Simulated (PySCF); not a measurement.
# Timings for AuP3H5: PBE and ωB97X

AuP3H5 has 9 atoms, and is taken here with a charge of +1 and with spin multiplicity 1. A run at the ωB97X-D3(BJ)/def2-TZVP level (181 basis functions) took 13 s in PySCF, on 1 thread of an Arm Neoverse V1.

Neighbour distances: Au–P 2.27 Å, P–P 2.21 to 2.25 Å, P–H 1.42 to 1.43 Å. Single points, run with PySCF 2.14.0 (with in-house routines). Settings: def2-TZVP (181 functions); density fitting; core potential. Each one ran with 1 thread of an Arm Neoverse V1.

| Method | Energy (hartree) | HOMO–LUMO gap (eV) | Wall time |
| --- | --- | --- | --- |
| PBE-D3(BJ) | −1162.17827 | 2.39 | 20 s |
| ωB97X-D3(BJ) | −1162.71370 | 8.20 | 13 s |

At the same numerical settings on the same kind of machine, ωB97X-D3(BJ) took about 0.68 times as long as PBE-D3(BJ). A ratio under one can come from fewer iterations or a quieter host.

Each time is the wall time of a single run on a host shared with other jobs, which makes it rough. The results hold for the settings shown, and need not be converged.
